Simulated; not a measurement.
# CHB2S at 6 levels of theory: results, times and hardware

CHB2S has 5 atoms, and is taken here with a charge of +1 and with spin multiplicity 1. A run at the CCSD(T)/def2-TZVPP level (149 basis functions) needed 12 s, on 2 threads of an Arm Neoverse V2.

Neighbour distances include: C–S 1.76 Å, B–S 1.92 to 1.94 Å, B–C 1.52 Å, B–B 1.60 Å. Single points, run with an electronic-structure code. Settings: def2-TZVPP (149 functions). Each run used 2 threads of an Arm Neoverse V2.
- PBE-D4: 1.6 s; energy −485.85858 hartree
- r²SCAN-D4: 2.9 s; energy −486.06831 hartree
- B3LYP-D4: 2.1 s; energy −486.17972 hartree
- PBE0-D4: 1.8 s; energy −485.89623 hartree, HOMO–LUMO gap 3.70 eV
- ωB97M-V: 5.5 s; energy −486.10299 hartree
- CCSD(T) (8 frozen orbitals): 12 s; energy −485.45895 hartree, correlation energy −0.52529 hartree

With matching settings and hardware, r²SCAN-D4 took about 1.8 times as long as PBE-D4, ωB97M-V about 3.4 times and CCSD(T) about 7.2 times.

The CCSD(T) run was launched with `dft run in.yaml --threads 2 --pin off --events-out ev --progress --plain --max-ram 4352MiB`.

Each time is the wall time of a single run on a shared host, where other jobs can slow it. The program was a development build of December 2026, and later builds may differ in speed. Unless noted, its times include a search for a lower state from other starts. Results belong to these settings; their convergence is not shown here.
